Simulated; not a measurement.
# Timings for CHAlP: PBE, CCSDTQ and more

CHAlP has 4 atoms, and is taken here with a charge of +1 and with spin multiplicity 3, which need not be its ground state. A run at the CCSDTQ/STO-3G level (24 basis functions) finished in 63 s, on 1 thread of an AMD EPYC 9R45 (Zen 5). Every run below took under five minutes.

Neighbour distances: C–P 1.63 Å, Al–C 1.97 Å, P–H 1.44 Å. Single points, run with an electronic-structure code. Hardware for each run: 1 thread of an AMD EPYC 9R45 (Zen 5).

| Method | Basis | Energy (hartree) | Correlation energy (hartree) | Wall time | Notes |
| --- | --- | --- | --- | --- | --- |
| PBE | cc-pVDZ (55 functions) | −621.73643 | – | 2.6 s | unrestricted |
| r²SCAN | cc-pVDZ (55 functions) | −622.00264 | – | 3.4 s | unrestricted |
| HF | cc-pVDZ (55 functions) | −620.75203 | – | 0.87 s | unrestricted |
| B3LYP | cc-pVDZ (55 functions) | −622.11435 | – | 2.3 s | unrestricted |
| PBE0 | cc-pVDZ (55 functions) | −621.78352 | – | 2.5 s | unrestricted |
| ωB97M-V | cc-pVDZ (55 functions) | −622.02548 | – | 4.5 s | unrestricted |
| B2PLYP | cc-pVDZ (55 functions) | −621.78748 | – | 2.4 s | 11 frozen orbitals; unrestricted |
| MP2 | cc-pVDZ (55 functions) | −620.97473 | −0.22270 | 3.5 s | 11 frozen orbitals; unrestricted; also forces |
| RPA@PBE | cc-pVDZ (55 functions) | −621.16911 | −0.46199 | 4.5 s | 11 frozen orbitals; unrestricted |
| SC-NEVPT2(10,10) | cc-pVDZ (55 functions) | −620.99111 | – | 24 s | frozen core; restricted open-shell |
| CCSD | cc-pVDZ (55 functions) | −621.02162 | −0.26958 | 8.0 s | 11 frozen orbitals; unrestricted |
| CCSD(T) | cc-pVDZ (55 functions) | −621.03552 | −0.28349 | 8.0 s | 11 frozen orbitals; unrestricted |
| CCSDT | 6-31G (37 functions) | −620.82918 | −0.19600 | 23 s | 11 frozen orbitals; restricted open-shell; also forces |
| CCSDT(Q) | cc-pVDZ (55 functions) | −621.04015 | −0.28812 | 36 s | 11 frozen orbitals; unrestricted |
| CCSDTQ | STO-3G (24 functions) | −613.78650 | −0.13191 | 63 s | 11 frozen orbitals; unrestricted |

No ratio to PBE/cc-pVDZ is drawn for the higher levels, because of different settings or searches for a lower state. ⟨S²⟩ of the unrestricted determinant reaches 2.66, against 2.00 for a pure spin state. CCSDT(Q)/cc-pVDZ lies 4.63 millihartree below CCSD(T)/cc-pVDZ. The T1 diagnostic reaches 0.081, so coupled cluster is less dependable here than usual.

The CCSDTQ/STO-3G run was launched with `dft run in.yaml --threads 1 --pin off --events-out ev --progress --plain --max-ram 2393MiB`.

Times are wall-clock times, each measured once on a host shared with other jobs, which makes it rough. The program was a development build of December 2026, and later builds may differ in speed. Unless noted, its times include a search for a lower state from other starts. The results hold for the settings shown, and need not be converged.
